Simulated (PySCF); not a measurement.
# Timings for C6H10OS: BLYP, PBE0 and more

C6H10OS (SMILES C#CCCS(=O)CC) has 18 atoms, and is taken here as neutral and with spin multiplicity 1. An NMR calculation at the PBE0/pcSseg-1 level (193 basis functions) took 30 s in PySCF, on 1 thread of an Intel Xeon 6975P-C (Granite Rapids). Every run below took under a minute.

Neighbour distances: S–O 1.46 Å, C–S 1.86 to 1.87 Å, C–C 1.20 to 1.52 Å, C–H 1.05 to 1.09 Å. NMR calculations, computed with PySCF 2.14.0 (with in-house routines). Settings: pcSseg-1 (193 functions); density fitting. Hardware for each run: 1 thread of an Intel Xeon 6975P-C (Granite Rapids).

| Method | Mean C shielding (ppm) | Mean H shielding (ppm) | HOMO–LUMO gap (eV) | Wall time | Notes |
| --- | --- | --- | --- | --- | --- |
| BLYP | 130.6 | 29.80 | 5.03 | 32 s | also field gradients |
| PW91 | 134.2 | 29.64 | 5.04 | 32 s |  |
| PBE0 | 139.7 | 29.69 | 7.33 | 30 s | also field gradients and fields on a grid |

No ratio to BLYP is drawn for PBE0, since the runs differ in settings.

Times are wall-clock times, each measured once on a host shared with other jobs, which makes it rough. The results hold for the settings shown, and need not be converged.
